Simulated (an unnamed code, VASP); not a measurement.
# What PBE and B3LYP cost for AuAg

The system is a crystal of composition AuAg. A run at the B3LYP level (2 atoms, 6×6×6 k mesh) took 23 s in the unnamed code, on one NVIDIA H100 GPU and 2 threads of an AMD EPYC 7R13 (Zen 3).

Cell: 2 atoms, space group R-3m, edges of 5.021 Å, angles of 33.8°, 17.41 Å³ per atom. Single points with forces and stress, run with the unnamed code. Settings: no spin polarisation.

| Method | Basis | k mesh | Gap (eV) | Pressure (GPa) | Wall time | Hardware | Notes |
| --- | --- | --- | --- | --- | --- | --- | --- |
| PBE | PAW, 420 eV | 6×6×6 | none | 3.7 | 0.76 s | 1 thread, Intel Xeon 6975P-C (Granite Rapids) |  |
| r²SCAN | PAW, 500 eV | 11×11×11 | none | −0.3 | 15 s | 2 threads, AMD EPYC 7R43 (Zen 3) | also fields on a grid |
| B3LYP | PAW, 420 eV | 6×6×6 | none | 9.8 | 23 s | 1 × NVIDIA H100 + 2 threads, AMD EPYC 7R13 (Zen 3) |  |
| HSE06 | PAW, 420 eV | 6×6×6 | none | 1.9 | 29 s | 1 × NVIDIA H100 + 2 threads, AMD EPYC 7R13 (Zen 3) |  |
| PBE0 | PAW, 420 eV | 6×6×6 | none | 2.1 | 53 s | 2 threads, Intel Xeon at 2.7 GHz |  |

No ratio to PBE is drawn for the higher levels, since the runs differ in hardware and settings.

The starting cell is the same as above. Relaxations of cell and atoms, run with VASP 6.6.1. Settings: no spin polarisation.

| Method | Basis | k mesh | Relaxed volume (Å³/atom) | Gap (eV) | Hardware |
| --- | --- | --- | --- | --- | --- |
| PBEsol | PAW (Ag, Au), 600 eV | 18×18×18 | 16.78 | none | 1 MPI rank, Intel Xeon 6975P-C (Granite Rapids) |
| r²SCAN | PAW (Ag, Au), 550 eV | 10×10×10 | 17.43 | none | 1 MPI rank, Intel Xeon |

r²SCAN includes a first relaxation with PBE.

The starting cell is the same as at the start above. Relaxations of cell and atoms, run with the unnamed code. Settings: plane waves to 420 eV with PAW; a 6×6×6 k mesh; no spin polarisation.

| Method | Relaxed volume (Å³/atom) | Gap (eV) | Wall time | Hardware |
| --- | --- | --- | --- | --- |
| PBE | 17.98 | none | 3.2 s | 1 thread, AMD EPYC 9B45 (Zen 5) |
| B3LYP | 19.07 | none | 69 s | 1 × NVIDIA H100 + 2 threads, AMD EPYC 7R13 (Zen 3) |

No cost ratio is given, since the runs differ in hardware and settings. The cell relaxes to 19.07 Å³ per atom with B3LYP, against 17.98 with PBE.

Each step of the r²SCAN (VASP) run was launched with `mpirun -np 1 vasp_std > vasp.out`.

Each time is the wall time of a single run on a host shared with other jobs, which makes it rough. Other jobs may have used the GPU too. The unnamed code was a development build of December 2026, and later builds may differ in speed. The results hold for the settings shown, and need not be converged.
